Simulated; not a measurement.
# C5H5Cl2FO: results and run times by method

C5H5Cl2FO (SMILES O=C=CCC(Cl)(Cl)CF) has 14 atoms, and is taken here as neutral and with spin multiplicity 1. A run at the CCSD(T)/def2-SVP level (159 basis functions) finished in 60 s, on 4 threads of an Arm Neoverse V1. Every run below took under five minutes.

Neighbour distances include: C–Cl 1.81 Å, C–F 1.38 Å, C–O 1.16 Å, C–C 1.32 to 1.54 Å. Single points, run with an electronic-structure code. Hardware for each run: 4 threads of an Arm Neoverse V1.
- MP2 (def2-TZVPP, 371 functions; 17 frozen orbitals): 14 s; energy −1287.34649 hartree, correlation energy −1.66681 hartree
- CCSD(T) (def2-SVP, 159 functions; 17 frozen orbitals): 60 s; energy −1286.33831 hartree, correlation energy −1.40693 hartree

No cost ratio is given, since the runs differ in settings.

Another geometry was used too. Neighbour distances include: C–Cl 1.79 Å, C–F 1.37 Å, C–O 1.16 Å, C–C 1.30 to 1.53 Å. Single point, run with an electronic-structure code. Settings: def2-SVP (159 functions); no search from other starts. r²SCAN-D4 took 2.8 s on 4 threads of an Arm Neoverse V1. Result: energy −1288.15837 hartree.

The CCSD(T)/def2-SVP run was launched with `dft run input.yaml --threads 4 --pin off --max-ram 7830MiB --events-out events.jsonl --progress --plain --runs-dir runs`.

Each time is the wall time of a single run on a host shared with other jobs, which makes it rough. The times of the program are those of a development build of December 2026. Unless noted, its times include a search for a lower state from other starts. Results belong to these settings; their convergence is not shown here.
